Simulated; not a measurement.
# Timings for C2H5NO: PBE, B3LYP and more

C2H5NO (SMILES CC#N.O) has 9 atoms, and is taken here as neutral and with spin multiplicity 1. A geometry optimisation at the B3LYP-D4/def2-TZVPP level (194 basis functions) finished in 41 s, on 4 threads of an Intel Xeon at 2.5 GHz (Skylake/Cascade Lake). Every run below took under a minute.

Neighbour distances at the start: C–N 1.17 Å, C–C 1.46 Å, O–H 0.97 to 0.98 Å, C–H 1.11 Å. No bond of normal length joins C2H3N and H2O, which come within 2.02 Å. Geometry optimisations, run with an electronic-structure code.

| Method | Basis | Energy (hartree) | Dipole (D) | Wall time | Hardware |
| --- | --- | --- | --- | --- | --- |
| PBE-D4 | def2-SVP (81 functions) | −208.76965 | 6.23 | 12 s | 2 threads, virtual AMD Turin (Zen 5) |
| r²SCAN-D4 | def2-TZVPP (194 functions) | −209.15598 | 6.03 | 57 s | 4 threads, Intel Xeon at 2.5 GHz (Skylake/Cascade Lake) |
| HF | 6-31G* (70 functions) | −207.94529 | 6.27 | 11 s | 2 threads, virtual AMD Turin (Zen 5) |
| B3LYP-D4 | def2-TZVPP (194 functions) | −209.29036 | 6.05 | 41 s | 4 threads, Intel Xeon at 2.5 GHz (Skylake/Cascade Lake) |
| PBE0-D4 | def2-TZVPP (194 functions) | −209.03367 | 6.09 | 37 s | 4 threads, Intel Xeon at 2.5 GHz (Skylake/Cascade Lake) |

No ratio to PBE-D4/def2-SVP is drawn for r²SCAN-D4/def2-TZVPP, B3LYP-D4/def2-TZVPP or PBE0-D4/def2-TZVPP, since the runs differ in hardware and settings.

The B3LYP-D4/def2-TZVPP run was launched with `dft run input.yaml --threads 4 --pin off --max-ram 10240MiB --backend cpu --events-out ev --progress --plain --runs-dir out`.

Times are wall-clock times, each measured once on a shared host, where other jobs can slow it. The program was a development build of December 2026, and later builds may differ in speed. Unless noted, its times include a search for a lower state from other starts. Results belong to these settings; their convergence is not shown here.
